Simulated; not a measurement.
# How long does CCSD(T) take for CH4BClSi?

CH4BClSi has 8 atoms, and is taken here as neutral and with spin multiplicity 1. A run at the CCSD(T)/def2-TZVPP level (202 basis functions) took 60 s, on 2 threads of an Arm Neoverse V2.

Neighbour distances include: C–Cl 1.71 Å, Si–C 1.86 Å, B–C 1.37 Å, Si–H 1.49 to 1.50 Å. Single points, run with an electronic-structure code. Settings: def2-TZVPP (202 functions). Hardware for each run: 2 threads of an Arm Neoverse V2.
- PBE-D4: 3.2 s; energy −814.59159 hartree
- r²SCAN-D4: 4.9 s; energy −814.92314 hartree
- B3LYP-D4: 3.2 s; energy −815.07848 hartree
- PBE0-D4: 4.4 s; energy −814.66652 hartree, HOMO–LUMO gap 4.93 eV
- ωB97M-V: 10 s; energy −814.94309 hartree
- CCSD(T) (12 frozen orbitals): 60 s; energy −813.92639 hartree, correlation energy −0.64428 hartree

With matching settings and hardware, r²SCAN-D4 took about 1.5 times as long as PBE-D4, ωB97M-V about 3.1 times and CCSD(T) about 19 times.

The CCSD(T) run was launched with `dft run in.yaml --threads 2 --pin off --events-out ev --progress --plain --max-ram 4352MiB`.

Each time is the wall time of a single run on a host shared with other jobs, which makes it rough. The times of the program are those of a development build of December 2026. Unless noted, its times include a search for a lower state from other starts. Results belong to these settings; their convergence is not shown here.
